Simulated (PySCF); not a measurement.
# How long does PBE0 take for C6H8O?

C6H8O (SMILES C=CC1=CCCO1) has 15 atoms, and is taken here as neutral and with spin multiplicity 1. An NMR calculation at the PBE0/pcSseg-1 level (159 basis functions) took 39 s in PySCF, on 1 thread of an Arm Neoverse N1. Every run below took under a minute.

Neighbour distances: C–O 1.37 to 1.43 Å, C–C 1.33 to 1.54 Å, C–H 1.07 to 1.09 Å. NMR calculations, computed with PySCF 2.14.0 (with in-house routines). Settings: pcSseg-1 (159 functions); density fitting. Each run used 1 thread of an Arm Neoverse N1.

| Method | Mean C shielding (ppm) | Mean H shielding (ppm) | HOMO–LUMO gap (eV) | Wall time | Notes |
| --- | --- | --- | --- | --- | --- |
| LDA | 74.2 | 26.36 | 3.27 | 13 s | continuum solvent, benzene |
| PBE0 | 81.3 | 26.98 | 5.34 | 39 s | also field gradients and fields on a grid |

No ratio is drawn from the two times, since the runs differ in settings.

Each time is the wall time of a single run on a shared host, where other jobs can slow it. Results belong to these settings; their convergence is not shown here.
